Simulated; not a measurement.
# Timings for ZnGeSi2H2: HF and r²SCAN

ZnGeSi2H2 has 6 atoms, and is taken here as neutral and with spin multiplicity 1. A run at the r²SCAN-D4/def2-SVP level (109 basis functions) needed 4.8 s, on 2 threads of an Arm Neoverse V2. Every run below took under ten seconds.

Neighbour distances: Ge–Si 2.41 Å, Zn–Si 2.55 Å, Si–Si 2.22 Å. No bond of normal length joins ZnGeSi2, H and H, which come within 2.07 Å. Single points, computed with an electronic-structure code. Each run used 2 threads of an Arm Neoverse V2.
- r²SCAN-D4 (def2-SVP, 109 functions; no search from other starts): 4.8 s; energy −4435.60729 hartree
- HF (STO-3G, 56 functions): 4.5 s; energy −4380.99011 hartree

No cost ratio is given, since the runs differ in settings.

The r²SCAN-D4/def2-SVP run was launched with `dft run input.yaml --threads 2 --pin off --max-ram 4350MiB --events-out events.jsonl --progress --plain --runs-dir runs`.

Each time is the wall time of a single run on a host shared with other jobs, which makes it rough. The times of the program are those of a development build of December 2026. Unless noted, its times include a search for a lower state from other starts. The results hold for the settings shown, and need not be converged.
